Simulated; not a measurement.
# The cost of calculations on CH2ClFSi

CH2ClFSi (SMILES FC(=[SiH2])Cl) has 6 atoms, and is taken here as neutral and with spin multiplicity 1. A run at the CCSD(T)/def2-TZVPP level (174 basis functions) finished in 49 s, on 2 threads of an Arm Neoverse V1.

Neighbour distances: C–Cl 1.71 Å, Si–C 1.73 Å, C–F 1.33 Å, Si–H 1.47 Å. Single points, computed with an electronic-structure code. Settings: def2-TZVPP (174 functions). Each one ran with 2 threads of an Arm Neoverse V1.
- PBE-D4: 2.1 s; energy −888.37767 hartree
- r²SCAN-D4: 4.7 s; energy −888.72882 hartree
- B3LYP-D4: 3.0 s; energy −888.89181 hartree
- PBE0-D4: 3.0 s; energy −888.43494 hartree, HOMO–LUMO gap 4.72 eV
- ωB97M-V: 9.5 s; energy −888.76099 hartree
- CCSD(T) (12 frozen orbitals): 49 s; energy −887.67434 hartree, correlation energy −0.78571 hartree

On like hardware and at like settings, r²SCAN-D4 took about 2.3 times as long as PBE-D4, ωB97M-V about 4.6 times and CCSD(T) about 24 times.

The CCSD(T) run was launched with `dft run in.yaml --threads 2 --pin off --events-out ev --progress --plain --max-ram 4352MiB`.

Each time is the wall time of a single run on a host shared with other jobs, which makes it rough. The program was a development build of December 2026, and later builds may differ in speed. Unless noted, its times include a search for a lower state from other starts. The results hold for the settings shown, and need not be converged.
